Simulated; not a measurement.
# What PBE and r²SCAN cost for ScNi2Si2

The system is a crystal of composition ScNi2Si2. A relaxation of cell and atoms at the r²SCAN level (5 atoms, 8×8×8 k mesh) needed 94 s, on 1 thread of an AMD EPYC 9R45 (Zen 5). Every run below took under five minutes.

Starting cell: 5 atoms, space group I4/mmm, edges of 5.430 Å, angles of 139.9°, 139.9° and 58°, 13.15 Å³ per atom. Relaxations of cell and atoms, computed with an electronic-structure code. Settings: an 8×8×8 k mesh.

| Method | Basis | Relaxed volume (Å³/atom) | Gap (eV) | Wall time | Hardware | Notes |
| --- | --- | --- | --- | --- | --- | --- |
| PBE | PAW, 420 eV | 14.02 | none | 42 s | 1 thread, Arm Neoverse V1 | no spin polarisation |
| r²SCAN | PAW, 500 eV | 13.73 | none | 94 s | 1 thread, AMD EPYC 9R45 (Zen 5) | spin-polarised; also populations |

No cost ratio is given, since the runs differ in hardware and settings.

The r²SCAN run was launched with `dft run input.yaml --threads 1 --pin off --max-ram 2560MiB --backend cpu --events-out ev --progress --plain --runs-dir out`.

Times are wall-clock times, each measured once on a shared host, where other jobs can slow it. The times of the program are those of a development build of December 2026. With spin, its times can include a search for a lower state. Some runs may not have reached the lowest state. The results hold for the settings shown, and need not be converged.
